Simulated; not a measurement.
# The cost of calculations on CH6SeSi2

CH6SeSi2 (SMILES C1[SiH2][SiH2][Se]1) has 10 atoms, and is taken here as neutral and with spin multiplicity 1. A run at the CCSD(T)/def2-TZVPP level (247 basis functions) finished in 2.7 min, on 4 threads of an Arm Neoverse V1.

Neighbour distances include: Si–Se 2.30 Å, C–Se 1.99 Å, Si–Si 2.32 Å, Si–C 1.89 Å. Single points, computed with an electronic-structure code. Hardware for each run: 4 threads of an Arm Neoverse V1.

| Method | Basis | Energy (hartree) | Correlation energy (hartree) | HOMO–LUMO gap (eV) | Dipole (D) | Wall time | Notes |
| --- | --- | --- | --- | --- | --- | --- | --- |
| PBE-D4 | def2-TZVPP (247 functions) | −3021.59003 | – | 3.89 | 1.16 | 3.0 s | also forces |
| r²SCAN-D4 | def2-TZVPP (247 functions) | −3022.21280 | – | 4.38 | 1.29 | 6.5 s | also forces |
| PBE0-D4 | def2-TZVPP (247 functions) | −3021.73287 | – | 5.81 | – | 4.2 s |  |
| ωB97M-V | def2-TZVPP (247 functions) | −3022.09107 | – | 9.62 | 1.33 | 15 s | also forces |
| ωB97X-V | def2-TZVPP (247 functions) | −3021.97772 | – | 10.02 | – | 11 s |  |
| B2PLYP | def2-TZVPP (247 functions) | −3021.63592 | – | – | – | 7.0 s | 20 frozen orbitals |
| MP2 | def2-QZVPP (466 functions) | −3020.20268 | −1.01994 | – | – | 26 s | 20 frozen orbitals |
| CCSD(T) | def2-TZVPP (247 functions) | −3019.88100 | −0.76487 | – | – | 2.7 min | 20 frozen orbitals |

On like hardware and at like settings, r²SCAN-D4/def2-TZVPP took about 2.2 times as long as PBE-D4/def2-TZVPP, and ωB97M-V/def2-TZVPP about 5.0 times. No ratio to PBE-D4/def2-TZVPP is drawn for the other higher levels, since the runs differ in settings.

The CCSD(T)/def2-TZVPP run was launched with `dft run in.yaml --threads 4 --pin off --events-out ev --progress --plain --max-ram 10444MiB`.

Times are wall-clock times, each measured once on a host shared with other jobs, which makes it rough. The times of the program are those of a development build of December 2026. Unless noted, its times include a search for a lower state from other starts. Results belong to these settings; their convergence is not shown here.
